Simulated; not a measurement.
# The cost of calculations on Zn64HS63

The system is a supercell of composition Zn64HS63 with a charge of −1 per cell. A run at the HSE06 level (128 atoms, 1×1×1 shifted k mesh) finished in 90 s, on one NVIDIA H100 GPU and 4 threads of an AMD EPYC 7R13 (Zen 3), building on an earlier run.

Cell: 128 atoms, edges of 15.397 Å, angles of 60°, 20.16 Å³ per atom. Single points with forces, run with an electronic-structure code. Settings: no spin polarisation. Each one ran with one NVIDIA H100 GPU and 4 threads of an AMD EPYC 7R13 (Zen 3).

| Method | Basis | k mesh | Gap (eV) | Largest force (eV/Å) | Wall time | Notes |
| --- | --- | --- | --- | --- | --- | --- |
| PBE | PAW (an earlier set), 420 eV | 2×2×2 shifted | 1.39 | 0.081 | 39 s | started from an earlier run; also populations and analysis of states |
| r²SCAN | PAW (an earlier set), 500 eV | 1×1×1 shifted | 1.80 | 0.112 | 6.7 s |  |
| HSE06 | PAW (an earlier set), 420 eV | 1×1×1 shifted | 2.24 | 0.083 | 90 s | started from an earlier run; also populations and analysis of states |

No ratio to PBE is drawn for r²SCAN or HSE06, since the runs differ in settings.

Each time is the wall time of a single run on a host shared with other jobs, which makes it rough. Other jobs may have used the GPU too. The times of the program are those of a development build of December 2026. Gaps lie between the cell's highest filled and lowest empty level on the k mesh. The results hold for the settings shown, and need not be converged.
